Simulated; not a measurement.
# What PBE and CCSD(T) cost for C2H4N

C2H4N has 7 atoms, and is taken here with a charge of −1 and with spin multiplicity 1. A run at the CCSD(T)/def2-TZVPPD level (179 basis functions) took 28 s, on 2 threads of an Arm Neoverse V2. Every run below took under a minute.

Neighbour distances: C–N 1.38 Å, C–C 1.36 Å, N–H 1.00 to 1.02 Å, C–H 1.09 to 1.11 Å. Single points, computed with an electronic-structure code. Settings: def2-TZVPPD (179 functions). Hardware for each run: 2 threads of an Arm Neoverse V2.

| Method | Energy (hartree) | Correlation energy (hartree) | HOMO–LUMO gap (eV) | Wall time | Notes |
| --- | --- | --- | --- | --- | --- |
| PBE-D4 | −133.18130 | – | – | 1.4 s |  |
| r²SCAN-D4 | −133.26460 | – | – | 3.0 s |  |
| B3LYP-D4 | −133.36181 | – | – | 1.7 s |  |
| PBE0-D4 | −133.18501 | – | 3.90 | 1.5 s |  |
| ωB97M-V | −133.28500 | – | – | 5.0 s |  |
| CCSD(T) | −133.06310 | −0.60639 | – | 28 s | 3 frozen orbitals |

With matching settings and hardware, r²SCAN-D4 took about 2.1 times as long as PBE-D4, ωB97M-V about 3.6 times and CCSD(T) about 20 times. The highest filled level lies above zero in at least one run, where the extra charge is then held only by the finite basis.

The CCSD(T) run was launched with `dft run in.yaml --threads 2 --pin off --events-out ev --progress --plain --max-ram 4352MiB`.

Times are wall-clock times, each measured once on a shared host, where other jobs can slow it. The times of the program are those of a development build of December 2026. Unless noted, its times include a search for a lower state from other starts. Results belong to these settings; their convergence is not shown here.
